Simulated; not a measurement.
# How long does CCSD(T) take for C2OS?

C2OS has 4 atoms, and is taken here as neutral and with spin multiplicity 1. A run at the CCSD(T)/def2-TZVPP level (135 basis functions) needed 7.0 s, on 2 threads of an Intel Xeon 6975P-C (Granite Rapids). Every run below took under ten seconds.

Neighbour distances: C–S 1.53 Å, C–O 1.12 Å. No bond of normal length joins CO and CS, which come within 3.49 Å. Single points, run with an electronic-structure code. Settings: def2-TZVPP (135 functions). Hardware for each run: 2 threads of an Intel Xeon 6975P-C (Granite Rapids).

| Method | Energy (hartree) | Correlation energy (hartree) | HOMO–LUMO gap (eV) | Wall time | Notes |
| --- | --- | --- | --- | --- | --- |
| PBE-D4 | −549.25732 | – | – | 0.90 s |  |
| r²SCAN-D4 | −549.48554 | – | – | 1.7 s |  |
| B3LYP-D4 | −549.62293 | – | – | 1.1 s |  |
| PBE0-D4 | −549.28042 | – | 6.56 | 1.1 s |  |
| ωB97M-V | −549.55101 | – | – | 2.4 s |  |
| CCSD(T) | −548.84929 | −0.71390 | – | 7.0 s | 8 frozen orbitals |

With matching settings and hardware, ωB97M-V took about 1.4 times as long as r²SCAN-D4, and CCSD(T) about 4.2 times.

The CCSD(T) run was launched with `dft run in.yaml --threads 2 --pin off --events-out ev --progress --plain --max-ram 4352MiB`.

Times are wall-clock times, each measured once on a shared host, where other jobs can slow it. The program was a development build of December 2026, and later builds may differ in speed. Unless noted, its times include a search for a lower state from other starts. Results belong to these settings; their convergence is not shown here.
